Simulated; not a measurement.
# What r²SCAN and CCSD(T) cost for C3H3N3S

C3H3N3S (SMILES N=Cc1cnsn1) has 10 atoms, and is taken here as neutral and with spin multiplicity 1. A run at the CCSD(T)/def2-SVP level (117 basis functions) finished in 20 s, on 2 threads of an Intel Xeon at 2.7 GHz. Every run below took under a minute.

Neighbour distances include: N–S 1.66 to 1.67 Å, C–N 1.28 to 1.34 Å, C–C 1.44 to 1.47 Å, N–H 1.03 Å. Single points, computed with an electronic-structure code. Hardware for each run: 2 threads of an Intel Xeon at 2.7 GHz.
- MP2 (def2-TZVPP, 270 functions; 11 frozen orbitals): 15 s; energy −677.54012 hartree, correlation energy −1.24539 hartree
- CCSD(T) (def2-SVP, 117 functions; 11 frozen orbitals): 20 s; energy −676.90848 hartree, correlation energy −1.08610 hartree

No ratio is drawn from the two times, since the runs differ in settings.

Another geometry was used too. Neighbour distances include: N–S 1.61 to 1.62 Å, C–N 1.26 to 1.33 Å, C–C 1.42 to 1.46 Å, N–H 1.02 Å. Single point, run with an electronic-structure code. Settings: def2-SVP (117 functions); no search from other starts. r²SCAN-D4 took 1.9 s on 2 threads of an Intel Xeon at 2.7 GHz. Result: energy −678.01308 hartree.

The CCSD(T)/def2-SVP run was launched with `dft run input.yaml --threads 2 --pin off --max-ram 4350MiB --events-out events.jsonl --progress --plain --runs-dir runs`.

Each time is the wall time of a single run on a shared host, where other jobs can slow it. The program was a development build of December 2026, and later builds may differ in speed. Unless noted, its times include a search for a lower state from other starts. Results belong to these settings; their convergence is not shown here.
